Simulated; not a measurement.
# How long does CCSD(T) take for Nb2S3?

Nb2S3 has 5 atoms, and is taken here as neutral and with spin multiplicity 1. A run at the CCSD(T)/def2-TZVP level (191 basis functions) needed 2.4 min, on 4 threads of an Arm Neoverse V2, building on an earlier run. Every run below took under five minutes.

Neighbour distances: Nb–Nb 2.26 Å, Nb–S 2.36 to 3.25 Å, S–S 2.12 Å. Single points, computed with an electronic-structure code. Settings: no search from other starts. Hardware for each run: 4 threads of an Arm Neoverse V2.

| Method | Basis | Energy (hartree) | Correlation energy (hartree) | HOMO–LUMO gap (eV) | Dipole (D) | Wall time | Notes |
| --- | --- | --- | --- | --- | --- | --- | --- |
| PBE-D4 | def2-TZVP (191 functions) | −1308.24212 | – | 0.88 | 5.32 | 3.2 s | core potential; started from an earlier run; also forces |
| revPBE-D4 | def2-TZVP (191 functions) | −1308.59467 | – | 0.92 | – | 2.4 s | core potential; started from an earlier run |
| r²SCAN-D4 | def2-TZVP (191 functions) | −1308.65187 | – | 1.13 | – | 6.5 s | core potential; started from an earlier run |
| HF | STO-3G (81 functions) | −8611.62305 | – | 8.73 | – | 1.1 s |  |
| PBE0-D4 | def2-TZVP (191 functions) | −1308.22979 | – | 2.53 | – | 4.1 s | core potential; started from an earlier run |
| r²SCANh-D4 | def2-TZVP (191 functions) | −1308.59854 | – | 1.77 | – | 7.0 s | core potential; started from an earlier run |
| B2PLYP | def2-TZVP (191 functions) | −1308.11624 | – | – | – | 6.5 s | 15 frozen orbitals; core potential; started from an earlier run |
| RPA@PBE | def2-TZVP (191 functions) | −1307.21719 | −1.95464 | – | – | 5.0 s | 15 frozen orbitals; core potential; started from an earlier run |
| CCSD(T) | def2-TZVP (191 functions) | −1306.77045 | −1.41296 | – | – | 2.4 min | 15 frozen orbitals; core potential; started from an earlier run |

No ratio to PBE-D4/def2-TZVP is drawn for the higher levels, since the runs differ in settings.

The CCSD(T)/def2-TZVP run was launched with `dft run in.yaml --threads 4 --pin off --events-out ev --progress --plain --max-ram 4787MiB`.

Each time is the wall time of a single run on a shared host, where other jobs can slow it. The program was a development build of December 2026, and later builds may differ in speed. Results belong to these settings; their convergence is not shown here.
